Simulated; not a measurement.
What PBE and CCSD(T) cost for BSi2NH8OCl2

BSi2NH8OCl2 has 15 atoms, and is taken here as neutral and with spin multiplicity 1. A run at the CCSD(T)/def2-TZVPP level (373 basis functions) took 8.5 s, on one NVIDIA H100 GPU and 4 threads of an AMD EPYC 7R13 (Zen 3). Every run below took under ten seconds.

Neighbour distances include: B–Cl 1.77 Å, Si–N 1.76 Å, B–N 1.40 Å, Si–H 1.48 Å. No bond of normal length joins BSi2NH6Cl2 and H2O, which come within 2.84 Å. The geometry need not be a minimum. Single points, computed with an electronic-structure code.

Method     Basis                       Energy (hartree)  Correlation energy (hartree)  HOMO–LUMO gap (eV)  Wall time  Hardware                                            Notes
LDA        def2-TZVPP (373 functions)  −1652.69317       –                             –                   1.5 s      1 × NVIDIA H100 + 4 threads, AMD EPYC 7R13 (Zen 3)
PBE-D4     def2-TZVPP (373 functions)  −1658.44153       –                             –                   1.8 s      1 × NVIDIA H100 + 4 threads, AMD EPYC 7R13 (Zen 3)
B97M-V     def2-TZVPP (373 functions)  −1658.90229       –                             –                   2.6 s      1 × NVIDIA H100 + 4 threads, AMD EPYC 7R13 (Zen 3)
r²SCAN-D4  def2-TZVPP (373 functions)  −1659.11225       –                             –                   2.0 s      1 × NVIDIA H100 + 4 threads, AMD EPYC 7R13 (Zen 3)
HF         STO-3G (59 functions)       −1637.14318       –                             –                   0.40 s     4 threads, AMD EPYC 7R13 (Zen 3)
B3LYP-D4   def2-TZVPP (373 functions)  −1659.41439       –                             –                   1.6 s      1 × NVIDIA H100 + 4 threads, AMD EPYC 7R13 (Zen 3)
PBE0-D4    def2-TZVPP (373 functions)  −1658.58809       –                             7.83                1.8 s      1 × NVIDIA H100 + 4 threads, AMD EPYC 7R13 (Zen 3)
ωB97M-V    def2-TZVPP (373 functions)  −1659.15789       –                             –                   3.4 s      1 × NVIDIA H100 + 4 threads, AMD EPYC 7R13 (Zen 3)
B2PLYP     def2-TZVPP (373 functions)  −1658.68592       –                             –                   3.1 s      1 × NVIDIA H100 + 4 threads, AMD EPYC 7R13 (Zen 3)  23 frozen orbitals
MP2        def2-QZVPP (691 functions)  −1657.16250       −1.30220                      –                   3.7 s      1 × NVIDIA H100 + 4 threads, AMD EPYC 7R13 (Zen 3)  23 frozen orbitals
RPA@PBE    def2-TZVPP (373 functions)  −1657.73484       −2.01786                      –                   2.6 s      1 × NVIDIA H100 + 4 threads, AMD EPYC 7R13 (Zen 3)  23 frozen orbitals
CCSD(T)    def2-TZVPP (373 functions)  −1657.13963       −1.33034                      –                   8.5 s      1 × NVIDIA H100 + 4 threads, AMD EPYC 7R13 (Zen 3)  23 frozen orbitals

No ratio to PBE-D4/def2-TZVPP is drawn for the higher levels, because of different settings or a GPU on a shared host.

The CCSD(T)/def2-TZVPP run was launched with:
    dft run in.yaml --threads 4 --pin off --events-out ev --progress --plain --max-ram 46080MiB --backend cuda --devices 0, --max-vram 37GiB

Times are wall-clock times, each measured once on a host shared with other jobs, which makes it rough. Other jobs may have used the GPU too. The times of the program are those of a development build of December 2026. Unless noted, its times include a search for a lower state from other starts. Results belong to these settings; their convergence is not shown here.
